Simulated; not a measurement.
# NiI2: results and run times by method

NiI2 has 3 atoms, and is taken here with a charge of −1 and with spin multiplicity 2. A run at the PBE0-D4/def2-TZVPD level (166 basis functions) finished in 29 s, on 4 threads of an Arm Neoverse V2, building on an earlier run.

Neighbour distances: Ni–I 2.38 Å. Single points, run with an electronic-structure code. Settings: def2-TZVPD (166 functions); unrestricted; no search from other starts; core potential; started from an earlier run. Each run used 4 threads of an Arm Neoverse V2.
- PBE-D4: 31 s; energy −2103.70768 hartree
- r²SCAN-D4: 58 s; energy −2104.18360 hartree
- PBE0-D4: 29 s; energy −2103.75578 hartree

No ratio to PBE-D4 is drawn for r²SCAN-D4 or PBE0-D4, because of a start from an earlier run. The highest filled level lies above zero in at least one run, where the extra charge is then held only by the finite basis.

The PBE0-D4 run was launched with `dft run in.yaml --threads 4 --pin off --events-out ev --progress --plain --max-ram 3916MiB`.

Each time is the wall time of a single run on a shared host, where other jobs can slow it. The program was a development build of December 2026, and later builds may differ in speed. The results hold for the settings shown, and need not be converged.
